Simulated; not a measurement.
# BGeNHCl2: results and run times by method

BGeNHCl2 (SMILES [NH][B]1[Cl]->[Ge]1[Cl]) has 6 atoms, and is taken here as neutral and with spin multiplicity 2. A run at the r²SCAN-D4/def2-SVP level (101 basis functions) finished in 3.3 s, on 2 threads of an Intel Xeon Platinum 8259CL (Cascade Lake).

Neighbour distances include: Ge–Cl 2.17 to 2.48 Å, B–Ge 2.28 Å, B–Cl 1.76 Å, B–N 1.28 Å. Single points, computed with an electronic-structure code. Settings: unrestricted. Each one ran with 2 threads of an Intel Xeon Platinum 8259CL (Cascade Lake).

| Method | Basis | Energy (hartree) | Wall time | Notes |
| --- | --- | --- | --- | --- |
| r²SCAN-D4 | def2-SVP (101 functions) | −3076.93477 | 3.3 s | no search from other starts |
| HF | STO-3G (47 functions) | −3039.61998 | 1.6 s |  |

No ratio is drawn from the two times, since the runs differ in settings.

The r²SCAN-D4/def2-SVP run was launched with `dft run input.yaml --threads 2 --pin off --max-ram 4350MiB --events-out events.jsonl --progress --plain --runs-dir runs`.

Each time is the wall time of a single run on a host shared with other jobs, which makes it rough. The program was a development build of December 2026, and later builds may differ in speed. Unless noted, its times include a search for a lower state from other starts. Results belong to these settings; their convergence is not shown here.
